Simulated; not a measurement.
# What PBE and PBE0 cost for Cu4Cl4

Cu4Cl4 has 8 atoms, and is taken here as neutral and with spin multiplicity 5, which need not be its ground state. A run at the PBE0-D4/def2-TZVP level (328 basis functions) finished in 99 s, on 4 threads of an AMD EPYC 7B13 (Zen 3), building on an earlier run. Every run below took under five minutes.

Neighbour distances: Cu–Cu 2.36 to 2.67 Å, Cu–Cl 2.23 to 2.37 Å. Single points, computed with an electronic-structure code. Settings: unrestricted; no search from other starts. Each run used 4 threads of an AMD EPYC 7B13 (Zen 3).
- PBE-D4 (def2-TZVP, 328 functions; started from an earlier run): 22 s; energy −8401.45252 hartree
- r²SCAN-D4 (def2-TZVP, 328 functions; started from an earlier run): 59 s; energy −8403.00205 hartree
- HF (6-31G, 160 functions): 39 s; energy −8392.68007 hartree
- BHLYP-D4 (def2-TZVP, 328 functions; started from an earlier run): 3.6 min; energy −8402.87328 hartree
- PBE0-D4 (def2-TZVP, 328 functions; started from an earlier run): 99 s; energy −8401.54421 hartree
- r²SCANh-D4 (def2-TZVP, 328 functions; started from an earlier run): 95 s; energy −8402.89216 hartree

No ratio to PBE-D4/def2-TZVP is drawn for the higher levels, because of a start from an earlier run.

The PBE0-D4/def2-TZVP run was launched with `dft run in.yaml --threads 4 --pin off --events-out ev --progress --plain --max-ram 6963MiB`.

Times are wall-clock times, each measured once on a host shared with other jobs, which makes it rough. The program was a development build of December 2026, and later builds may differ in speed. Results belong to these settings; their convergence is not shown here.
